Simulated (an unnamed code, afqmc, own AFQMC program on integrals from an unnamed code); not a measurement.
# Timings for CH2Al: PBE, CCSD(T) and more

CH2Al has 4 atoms, and is taken here with a charge of +1 and with spin multiplicity 5, which need not be its ground state. A run at the CCSD(T)/def2-QZVPP level (187 basis functions) needed 9.0 s in the unnamed code, on one NVIDIA H100 GPU and 1 thread of an AMD EPYC 7R13 (Zen 3).

Neighbour distances: Al–C 1.92 Å, Al–H 1.61 Å, C–H 1.09 Å. Single points, run with the unnamed code.

| Method | Basis | Energy (hartree) | Correlation energy (hartree) | Wall time | Hardware | Notes |
| --- | --- | --- | --- | --- | --- | --- |
| LDA | cc-pVDZ (42 functions) | −279.68808 | – | 0.36 s | 1 thread, AMD EPYC 7R13 (Zen 3) | unrestricted |
| PBE | cc-pVDZ (42 functions) | −280.95030 | – | 0.63 s | 1 thread, AMD EPYC 7R13 (Zen 3) | unrestricted |
| r²SCAN | cc-pVDZ (42 functions) | −281.10065 | – | 1.6 s | 1 thread, AMD EPYC 7R13 (Zen 3) | unrestricted |
| HF | cc-pVDZ (42 functions) | −280.44793 | – | 0.33 s | 1 thread, AMD EPYC 7R13 (Zen 3) | unrestricted |
| B3LYP | cc-pVDZ (42 functions) | −281.16250 | – | 0.82 s | 1 thread, AMD EPYC 7R13 (Zen 3) | unrestricted |
| PBE0 | cc-pVDZ (42 functions) | −280.97970 | – | 0.91 s | 1 thread, AMD EPYC 7R13 (Zen 3) | unrestricted |
| ωB97M-V | cc-pVDZ (42 functions) | −281.09434 | – | 3.2 s | 1 thread, AMD EPYC 7R13 (Zen 3) | unrestricted |
| B2PLYP | cc-pVDZ (42 functions) | −280.97755 | – | 1.0 s | 1 thread, AMD EPYC 7R13 (Zen 3) | 6 frozen orbitals; unrestricted |
| RPA@PBE | cc-pVDZ (42 functions) | −280.68631 | −0.26121 | 1.1 s | 1 thread, AMD EPYC 7R13 (Zen 3) | 6 frozen orbitals; unrestricted |
| CCSD(T) | cc-pVDZ (42 functions) | −280.58769 | −0.13976 | 1.4 s | 1 thread, AMD EPYC 7R13 (Zen 3) | 6 frozen orbitals; unrestricted |
| CCSD(T) | def2-QZVPP (187 functions) | −280.65000 | −0.17459 | 9.0 s | 1 × NVIDIA H100 + 1 thread, AMD EPYC 7R13 (Zen 3) | 6 frozen orbitals; unrestricted |
| CCSDT(Q) | cc-pVDZ (42 functions) | −280.58929 | −0.14136 | 8.5 s | 1 thread, AMD EPYC 7R13 (Zen 3) | 6 frozen orbitals; unrestricted |
| CCSDTQ | cc-pVDZ (42 functions) | −280.58929 | −0.14136 | 60 s | 1 × NVIDIA H100 + 2 threads, AMD EPYC 7R13 (Zen 3) | 6 frozen orbitals; unrestricted |
| full CI | 6-31G (26 functions) | −280.49008 | – | 18 s | 1 × NVIDIA H100 + 2 threads, AMD EPYC 7R13 (Zen 3) | 6 frozen orbitals; restricted open-shell |

No ratio to PBE/cc-pVDZ is drawn for the higher levels, because of different hardware or settings or searches for a lower state. CCSDTQ/cc-pVDZ lies 1.60 millihartree below CCSD(T)/cc-pVDZ.

The geometry is the same as above. Single point, computed with afqmc (an in-house AFQMC program). Settings: cc-pVDZ (42 functions); unrestricted; 8 correlated electrons; integrals made beforehand. AFQMC/HF (phaseless, with the HF trial state; statistical error 1.41 millihartree) result: energy −280.58496 hartree.

The CCSD(T)/def2-QZVPP run was launched with `dft run in.yaml --threads 1 --pin off --events-out ev --progress --plain --max-ram 24576MiB --backend cuda --devices 0, --max-vram 18GiB`.

Times are wall-clock times, each measured once on a host shared with other jobs, which makes it rough. Other jobs may have used the GPU too. The unnamed code was a development build of December 2026, and later builds may differ in speed. Unless noted, its times include a search for a lower state from other starts. The results hold for the settings shown, and need not be converged.
